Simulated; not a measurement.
# How long does CCSDT(Q) take for CAlSi?

CAlSi has 3 atoms, and is taken here with a charge of +1 and with spin multiplicity 5, which need not be its ground state. A run at the CCSDT(Q)/cc-pVTZ level (98 basis functions) took 21 s, on one NVIDIA H100 GPU and 2 threads of an AMD EPYC 7R13 (Zen 3).

Neighbour distances: Si–C 1.75 Å, Al–C 1.86 Å. Single points, computed with an electronic-structure code. Settings: cc-pVTZ (98 functions).

| Method | Energy (hartree) | Correlation energy (hartree) | Wall time | Hardware | Notes |
| --- | --- | --- | --- | --- | --- |
| PBE | −569.19630 | – | 2.9 s | 1 × NVIDIA H100 + 2 threads, AMD EPYC 7R13 (Zen 3) | unrestricted |
| r²SCAN | −569.45375 | – | 5.5 s | 1 × NVIDIA H100 + 2 threads, AMD EPYC 7R13 (Zen 3) | unrestricted; also forces |
| HF | −568.31125 | – | 14 s | 1 thread, AMD EPYC 7R13 (Zen 3) | unrestricted |
| B3LYP | −569.56601 | – | 2.9 s | 1 × NVIDIA H100 + 2 threads, AMD EPYC 7R13 (Zen 3) | unrestricted |
| r²SCANh | −569.44853 | – | 5.5 s | 1 × NVIDIA H100 + 2 threads, AMD EPYC 7R13 (Zen 3) | unrestricted |
| ωB97M-V | −569.48136 | – | 6.0 s | 1 × NVIDIA H100 + 2 threads, AMD EPYC 7R13 (Zen 3) | unrestricted; also forces |
| B2PLYP | −569.25789 | – | 3.3 s | 1 × NVIDIA H100 + 2 threads, AMD EPYC 7R13 (Zen 3) | 11 frozen orbitals; unrestricted |
| RPA@PBE | −568.70554 | −0.42758 | 3.5 s | 1 × NVIDIA H100 + 2 threads, AMD EPYC 7R13 (Zen 3) | 11 frozen orbitals; unrestricted |
| BCCD(T) | −568.55443 | −0.25133 | 7.5 s | 1 × NVIDIA H100 + 2 threads, AMD EPYC 7R13 (Zen 3) | 11 frozen orbitals; restricted open-shell |
| CCSDT(Q) | −568.55796 | −0.24669 | 21 s | 1 × NVIDIA H100 + 2 threads, AMD EPYC 7R13 (Zen 3) | 11 frozen orbitals; unrestricted |

No ratio to PBE is drawn for the higher levels, because of different settings or searches for a lower state. The T1 diagnostic reaches 0.053, so coupled cluster is less dependable here than usual.

The CCSDT(Q) run was launched with `dft run in.yaml --threads 2 --pin off --events-out ev --progress --plain --max-ram 16896MiB --backend cuda --devices 0, --max-vram 18GiB`.

Each time is the wall time of a single run on a shared host, where other jobs can slow it. Other jobs may have used the GPU too. The times of the program are those of a development build of December 2026. Unless noted, its times include a search for a lower state from other starts. The results hold for the settings shown, and need not be converged.
